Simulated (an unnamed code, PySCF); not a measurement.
# What LDA and CCSD(T) cost for HfHSCl2F

HfHSCl2F (SMILES [F][Hf]([SH])([Cl])[Cl]) has 6 atoms, and is taken here as neutral and with spin multiplicity 1. A run at the CCSD(T)/def2-TZVPP level (227 basis functions) took 3.1 min in the unnamed code, on 4 threads of an Arm Neoverse V2.

Neighbour distances: Hf–Cl 2.33 Å, Hf–S 2.42 Å, Hf–F 1.88 Å, S–H 1.35 Å. Single points, computed with the unnamed code. Settings: core potential. Hardware for each run: 4 threads of an Arm Neoverse V2.

| Method | Basis | Energy (hartree) | Correlation energy (hartree) | HOMO–LUMO gap (eV) | Dipole (D) | Wall time | Notes |
| --- | --- | --- | --- | --- | --- | --- | --- |
| LDA | def2-TZVPP (227 functions) | −1462.36256 | – | 4.18 | – | 1.5 s |  |
| BLYP-D4 | def2-TZVPP (227 functions) | −1467.43206 | – | 4.23 | – | 2.7 s |  |
| B97M-V | def2-TZVPP (227 functions) | −1467.09093 | – | 4.85 | – | 12 s |  |
| r²SCAN-D4 | def2-TZVPP (227 functions) | −1467.35596 | – | 4.76 | 0.93 | 6.5 s | also forces |
| HSE06-D4 | def2-TZVPP (227 functions) | −1466.88081 | – | 5.55 | – | 4.6 s |  |
| PBE0-D4 | def2-TZVPP (227 functions) | −1466.90880 | – | 6.33 | – | 3.9 s |  |
| r²SCAN0-D4 | def2-TZVPP (227 functions) | −1467.28432 | – | 6.64 | – | 8.0 s |  |
| B2GP-PLYP | def2-TZVPP (227 functions) | −1466.73980 | – | – | – | 7.0 s | 16 frozen orbitals |
| MP2 | def2-QZVPP (378 functions) | −1465.72437 | −1.24706 | – | – | 15 s | 16 frozen orbitals |
| RPA@PBE | def2-TZVPP (227 functions) | −1466.10309 | −1.74892 | – | – | 6.0 s | 16 frozen orbitals |
| CCSD(T) | def2-TZVPP (227 functions) | −1465.64238 | −1.20700 | – | – | 3.1 min | 16 frozen orbitals |

On like hardware and at like settings, B2GP-PLYP/def2-TZVPP took about 4.7 times as long as LDA/def2-TZVPP, RPA@PBE/def2-TZVPP about 4.0 times and CCSD(T)/def2-TZVPP about 120 times. No ratio to LDA/def2-TZVPP is drawn for r²SCAN-D4/def2-TZVPP or MP2/def2-QZVPP, since the runs differ in settings.

Another geometry was used too. Neighbour distances: Hf–Cl 2.27 to 2.29 Å, Hf–S 2.46 Å, Hf–F 1.87 Å, S–H 1.34 Å. Single points, computed with PySCF 2.14.0. Settings: core potential. Each run used 1 thread of an Intel Xeon at 2.7 GHz.

| Method | Basis | Energy (hartree) | Correlation energy (hartree) | HOMO–LUMO gap (eV) | Dipole (D) | Notes |
| --- | --- | --- | --- | --- | --- | --- |
| HF | def2-SVP (105 functions) | −1463.80449 | – | 10.93 | 2.53 | also forces |
| PBE0 | def2-SVP (105 functions) | −1466.28482 | – | 5.61 | 1.82 | also forces |
| B2PLYP | def2-SVPD (147 functions) | −1466.23584 | – | – | – | 16 frozen orbitals |
| MP2 | def2-SVPD (147 functions) | −1464.69235 | −0.86341 | – | – | 16 frozen orbitals; also forces |
| CCSD(T) | def2-SVP (105 functions) | −1464.66271 | −0.85822 | – | – | 16 frozen orbitals |

The CCSD(T)/def2-TZVPP run was launched with `dft run in.yaml --threads 4 --pin off --events-out ev --progress --plain --max-ram 10444MiB`.

Times are wall-clock times, each measured once on a shared host, where other jobs can slow it. The times of the unnamed code are those of a development build of December 2026. Unless noted, its times include a search for a lower state from other starts. Results belong to these settings; their convergence is not shown here.
